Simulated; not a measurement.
What HF and r²SCAN cost for GaSi2H4F

GaSi2H4F (SMILES F[SiH2][SiH-][GaH+]) has 8 atoms, and is taken here as neutral and with spin multiplicity 1. A run at the r²SCAN-D4/def2-SVP level (102 basis functions) took 1.0 s, on 2 threads of an Intel Xeon 6975P-C (Granite Rapids).

Neighbour distances include: Ga–Si 2.50 Å, Si–Si 2.34 Å, Si–F 1.73 Å, Ga–H 1.79 Å. Single points, computed with an electronic-structure code. Hardware for each run: 2 threads of an Intel Xeon 6975P-C (Granite Rapids).

Method     Basis                     Energy (hartree)  HOMO–LUMO gap (eV)  Wall time  Notes
r²SCAN-D4  def2-SVP (102 functions)  −2605.46123       2.61                1.0 s      no search from other starts
HF         STO-3G (45 functions)     −2572.33561       –                   0.28 s

No cost ratio is given, since the runs differ in settings.

The r²SCAN-D4/def2-SVP run was launched with:
    dft run input.yaml --threads 2 --pin off --max-ram 4350MiB --events-out events.jsonl --progress --plain --runs-dir runs

Times are wall-clock times, each measured once on a host shared with other jobs, which makes it rough. The program was a development build of December 2026, and later builds may differ in speed. Unless noted, its times include a search for a lower state from other starts. The results hold for the settings shown, and need not be converged.
